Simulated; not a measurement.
# Ca3P2 at 3 levels of theory: results, times and hardware

The system is a crystal of composition Ca3P2. A run at the HSE06 level (5 atoms, 6×6×4 k mesh) finished in 14 min, on 1 thread of an Intel Xeon 6975P-C (Granite Rapids).

Cell: 5 atoms, space group P-3m1, edges of 4.675, 4.675 and 7.038 Å, angles of 90°, 90° and 120°, 26.65 Å³ per atom. Single points, run with an electronic-structure code. Settings: a 6×6×4 k mesh; no spin polarisation. Hardware for each run: 1 thread of an Intel Xeon 6975P-C (Granite Rapids).

| Method | Basis | Gap (eV) | Pressure (GPa) | Largest force (eV/Å) | Wall time | Notes |
| --- | --- | --- | --- | --- | --- | --- |
| PBE | PAW, 420 eV | 1.39 | – | – | 3.7 s | started from an earlier run; also analysis of states |
| r²SCAN | PAW, 500 eV | 1.68 | −0.3 | 0.042 | 5.2 s | also forces and stress |
| HSE06 | PAW, 420 eV | 2.06 | −0.2 | 0.036 | 14 min | also forces, stress, bands on a path, DOS, populations and fields on a grid |

No ratio to PBE is drawn for r²SCAN or HSE06, since the runs differ in settings. From PBE to HSE06 the gap goes from 1.39 to 2.06 eV.

The HSE06 run was launched with `dft run input.yaml --threads 1 --pin off --max-ram 2560MiB --backend cpu --events-out ev --progress --plain --runs-dir out`.

Each time is the wall time of a single run on a shared host, where other jobs can slow it. The program was a development build of December 2026, and later builds may differ in speed. Gaps are read on the k mesh, which can miss the band edges. Results belong to these settings; their convergence is not shown here.
